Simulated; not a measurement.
# Cd2TeF2: results and run times by method

Cd2TeF2 has 5 atoms, and is taken here with a charge of −1 and with spin multiplicity 2. A run at the PBE0-D4/def2-TZVPD level (219 basis functions) took 12 s, on 4 threads of an Arm Neoverse V2, building on an earlier run. Every run below took under a minute.

Neighbour distances: Cd–Te 2.61 Å, Cd–Cd 3.55 Å, Cd–F 1.94 Å. Single points, run with an electronic-structure code. Settings: def2-TZVPD (219 functions); unrestricted; no search from other starts; core potential; started from an earlier run. Each run used 4 threads of an Arm Neoverse V2.

| Method | Energy (hartree) | Wall time |
| --- | --- | --- |
| PBE-D4 | −803.32718 | 4.9 s |
| r²SCAN-D4 | −803.64251 | 14 s |
| PBE0-D4 | −803.31046 | 12 s |

No ratio to PBE-D4 is drawn for r²SCAN-D4 or PBE0-D4, because of a start from an earlier run. The highest filled level lies above zero in at least one run, where the extra charge is then held only by the finite basis.

The PBE0-D4 run was launched with `dft run in.yaml --threads 4 --pin off --events-out ev --progress --plain --max-ram 3916MiB`.

Times are wall-clock times, each measured once on a shared host, where other jobs can slow it. The times of the program are those of a development build of December 2026. Results belong to these settings; their convergence is not shown here.
